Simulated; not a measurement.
# Timings for C4H8BBr: r²SCAN, CCSD(T) and more

C4H8BBr (SMILES BC1CCC1Br) has 14 atoms, and is taken here as neutral and with spin multiplicity 1. A run at the CCSD(T)/def2-SVP level (142 basis functions) needed 66 s, on 2 threads of an Intel Xeon at 2.5 GHz (Skylake/Cascade Lake). Every run below took under five minutes.

Neighbour distances include: C–Br 1.97 Å, C–C 1.54 to 1.57 Å, B–C 1.56 Å, C–H 1.10 to 1.11 Å. Single points, computed with an electronic-structure code. Each one ran with 2 threads of an Intel Xeon at 2.5 GHz (Skylake/Cascade Lake).
- MP2 (def2-TZVPP, 315 functions; 14 frozen orbitals): 30 s; energy −2754.29619 hartree, correlation energy −1.05200 hartree
- CCSD(T) (def2-SVP, 142 functions; 14 frozen orbitals): 66 s; energy −2753.68830 hartree, correlation energy −0.95548 hartree

No ratio is drawn from the two times, since the runs differ in settings.

Another geometry was used too. Neighbour distances include: C–Br 1.96 Å, C–C 1.53 to 1.55 Å, B–C 1.56 Å, C–H 1.09 to 1.10 Å. Single point, run with an electronic-structure code. Settings: def2-SVP (142 functions); no search from other starts. r²SCAN-D4 took 5.4 s on 2 threads of an Intel Xeon at 2.5 GHz (Skylake/Cascade Lake). Result: energy −2755.62095 hartree, HOMO–LUMO gap 4.41 eV.

The CCSD(T)/def2-SVP run was launched with `dft run input.yaml --threads 2 --pin off --max-ram 5220MiB --events-out events.jsonl --progress --plain --runs-dir runs`.

Times are wall-clock times, each measured once on a host shared with other jobs, which makes it rough. The times of the program are those of a development build of December 2026. Unless noted, its times include a search for a lower state from other starts. The results hold for the settings shown, and need not be converged.
